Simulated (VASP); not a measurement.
# The cost of calculations on TiNiH2

The system is a crystal of composition TiNiH2. A run at the r²SCAN level (8 atoms, 5×5×8 k mesh) took 9.4 min in VASP, with 1 MPI rank on an AMD EPYC (Zen 5).

Cell: 8 atoms, space group P2/m, edges of 4.681, 4.670 and 2.819 Å, angles of 90°, 90° and 97.1°, 7.64 Å³ per atom. Single points with forces and stress, run with VASP 6.6.1. Settings: plane waves to 600 eV with PAW (H, Ni, Ti_sv); a 4×4×6 k mesh; no spin polarisation. Each one ran with 1 MPI rank on an AMD EPYC (Zen 5).
- PBE: 82 s; no gap, pressure 2.6 GPa, largest force 1.351 eV/Å
- revPBE: 84 s; no gap, pressure 5.5 GPa, largest force 1.371 eV/Å

The forces show that the atoms are well away from equilibrium.

Another cell: 8 atoms, space group P2/m, edges of 4.732, 4.721 and 2.850 Å, angles of 90°, 90° and 97.1°, 7.90 Å³ per atom. Single point with forces, stress and fields on a grid, run with VASP 6.6.1. Settings: plane waves to 660 eV with PAW (H, Ni, Ti_sv); a 5×5×8 k mesh; no spin polarisation. r²SCAN took 9.4 min with 1 MPI rank on an AMD EPYC (Zen 5). Result: no gap, pressure −6.5 GPa, largest force 1.184 eV/Å.

The forces show that the atoms are well away from equilibrium. The time of r²SCAN includes a first step with PBE, which took 2.2 min.

Each step of the r²SCAN run was launched with `mpirun -np 1 vasp_std > vasp.out`.

Each time is the wall time of a single run on a shared host, where other jobs can slow it. Results belong to these settings; their convergence is not shown here.
